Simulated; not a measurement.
# How long does B2PLYP take for SnSiH4S?

SnSiH4S has 7 atoms, and is taken here with a charge of −1 and with spin multiplicity 2. A run at the B2PLYP/def2-SVP level (82 basis functions) finished in 10 s, on 2 threads of an Arm Neoverse V1. Every run below took under a minute.

Neighbour distances include: Sn–S 2.50 Å, Sn–Si 2.47 Å, Si–S 2.11 Å, Sn–H 1.70 Å. Single point, run with an electronic-structure code. Settings: def2-SVP (82 functions); unrestricted; core potential. BHLYP took 4.2 s on 2 threads of an Arm Neoverse V1. Result: energy −904.06958 hartree.

Another geometry was used too. Neighbour distances include: Sn–S 2.46 Å, Sn–Si 2.40 Å, Si–S 2.17 Å, Sn–H 1.74 to 1.75 Å. The geometry need not be a minimum. Single point with forces, run with an electronic-structure code. Settings: def2-SVP (82 functions); unrestricted; no search from other starts; scalar-relativistic; core potential. B2PLYP (14 frozen orbitals) took 10 s on 2 threads of an Arm Neoverse V1. Result: energy −905.08974 hartree.

The B2PLYP run was launched with `dft run in.yaml --threads 2 --pin off --events-out ev --progress --plain --max-ram 4352MiB`.

Times are wall-clock times, each measured once on a shared host, where other jobs can slow it. The times of the program are those of a development build of December 2026. Unless noted, its times include a search for a lower state from other starts. The results hold for the settings shown, and need not be converged.
